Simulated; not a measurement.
# CH6Ge2 at 2 levels of theory: results, times and hardware

CH6Ge2 (SMILES [CH2]=[GeH][GeH3]) has 9 atoms, and is taken here as neutral and with spin multiplicity 1. A run at the r²SCAN-D4/def2-SVP level (108 basis functions) finished in 1.2 s, on 2 threads of an Intel Xeon Platinum 8488C (Sapphire Rapids). Every run below took under ten seconds.

Neighbour distances: Ge–Ge 2.39 Å, Ge–C 1.81 Å, Ge–H 1.50 to 1.53 Å, C–H 1.08 Å. Single points, run with an electronic-structure code. Each run used 2 threads of an Intel Xeon Platinum 8488C (Sapphire Rapids).
- r²SCAN-D4 (def2-SVP, 108 functions; no search from other starts): 1.2 s; energy −4195.06874 hartree, HOMO–LUMO gap 3.23 eV
- HF (STO-3G, 47 functions): 0.22 s; energy −4144.35389 hartree

No ratio is drawn from the two times, since the runs differ in settings.

The r²SCAN-D4/def2-SVP run was launched with `dft run input.yaml --threads 2 --pin off --max-ram 4350MiB --events-out events.jsonl --progress --plain --runs-dir runs`.

Each time is the wall time of a single run on a shared host, where other jobs can slow it. The times of the program are those of a development build of December 2026. Unless noted, its times include a search for a lower state from other starts. Results belong to these settings; their convergence is not shown here.
